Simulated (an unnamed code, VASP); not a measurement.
# MgSb2: PBEsol and r²SCAN

The system is a crystal of composition MgSb2. A relaxation of cell and atoms at the r²SCAN level (6 atoms, 4×4×6 k mesh) needed 2.1 min in the unnamed code, on 1 thread of an AMD EPYC 9R45 (Zen 5).

Starting cell: 6 atoms, space group Pnnm, edges of 5.352, 6.485 and 3.974 Å, angles of 90°, 22.98 Å³ per atom. Relaxation of cell and atoms, run with the unnamed code. Settings: plane waves to 500 eV with PAW; a 4×4×6 k mesh; no spin polarisation. r²SCAN took 2.1 min on 1 thread of an AMD EPYC 9R45 (Zen 5). Result: relaxed volume 26.89 Å³/atom, no gap.

Another cell: 6 atoms, space group Pnnm, edges of 6.498, 7.612 and 3.191 Å, angles of 90°, 26.31 Å³ per atom. Single point with forces, stress and fields on a grid, run with VASP 6.6.1. Settings: plane waves to 520 eV with PAW (Mg, Sb); a 6×6×12 k mesh; no spin polarisation; PBEsol. Result: no gap, pressure 0.1 GPa, largest force 0.030 eV/Å.

The r²SCAN run was launched with `dft run input.yaml --threads 1 --pin off --max-ram 2560MiB --backend cpu --events-out ev --progress --plain --runs-dir out`.

Times are wall-clock times, each measured once on a shared host, where other jobs can slow it. The unnamed code was a development build of December 2026, and later builds may differ in speed. Results belong to these settings; their convergence is not shown here.
